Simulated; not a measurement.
# Ga4As4: results and run times by method

Ga4As4 has 8 atoms, and is taken here as neutral and with spin multiplicity 1. A run at the PBE0-D4/def2-TZVPD level (432 basis functions) took 31 s, on 6 threads of an Intel Xeon Platinum 8488C (Sapphire Rapids). Every run below took under a minute.

Neighbour distances: As–As 2.52 to 2.54 Å, Ga–As 2.37 to 2.88 Å, Ga–Ga 2.91 to 3.02 Å. Single points, run with an electronic-structure code. Settings: def2-TZVPD (432 functions); no search from other starts. Hardware for each run: 6 threads of an Intel Xeon Platinum 8488C (Sapphire Rapids).

| Method | Energy (hartree) | HOMO–LUMO gap (eV) | Wall time | Notes |
| --- | --- | --- | --- | --- |
| PBE-D4 | −16640.69451 | 0.44 | 8.0 s | started from an earlier run |
| r²SCAN-D4 | −16643.06834 | 0.50 | 15 s | started from an earlier run |
| PBE0-D4 | −16641.06906 | 1.56 | 31 s |  |

No ratio to PBE-D4 is drawn for r²SCAN-D4 or PBE0-D4, because of different settings or a start from an earlier run.

The PBE0-D4 run was launched with `dft run in.yaml --threads 6 --pin off --events-out ev --progress --plain --max-ram 7833MiB`.

Each time is the wall time of a single run on a shared host, where other jobs can slow it. The program was a development build of December 2026, and later builds may differ in speed. Results belong to these settings; their convergence is not shown here.
